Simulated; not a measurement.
# Timings for KInS2: PBE, HSE06 and more

The system is a crystal of composition KInS2. A run at the HSE06 level (4 atoms, 4×4×4 k mesh) finished in 33 s, on 2 threads of an Arm Neoverse V1. Every run below took under a minute.

Cell: 4 atoms, space group P4/mmm, edges of 4.105, 4.105 and 5.643 Å, angles of 90°, 23.77 Å³ per atom. Single points with forces and stress, run with an electronic-structure code. Settings: no spin polarisation. Hardware for each run: 2 threads of an Arm Neoverse V1.
- PBE (plane waves to 420 eV with PAW; 6×6×4 mesh; also bands on a path): 4.2 s; no gap, pressure 1.7 GPa
- r²SCAN (plane waves to 500 eV with PAW; 6×6×4 mesh; also bands on a path and fields on a grid): 7.5 s; no gap, pressure 0.0 GPa
- HSE06 (plane waves to 420 eV with PAW; 4×4×4 mesh; also fields on a grid): 33 s; no gap, pressure −0.5 GPa

No ratio to PBE is drawn for r²SCAN or HSE06, since the runs differ in settings.

Starting cell: 4 atoms, space group P4/mmm, edges of 4.142, 4.142 and 5.761 Å, angles of 90°, 24.70 Å³ per atom. Relaxation of cell and atoms, computed with an electronic-structure code. Settings: plane waves to 500 eV with PAW; a 6×6×4 k mesh; no spin polarisation. r²SCAN took 22 s on 2 threads of an Arm Neoverse V1. Result: relaxed volume 23.77 Å³/atom, no gap.

The HSE06 run was launched with `dft run input.yaml --threads 2 --pin off --max-ram 2211MiB --backend cpu --events-out ev --progress --plain --runs-dir out`.

Each time is the wall time of a single run on a shared host, where other jobs can slow it. The times of the program are those of a development build of December 2026. The results hold for the settings shown, and need not be converged.
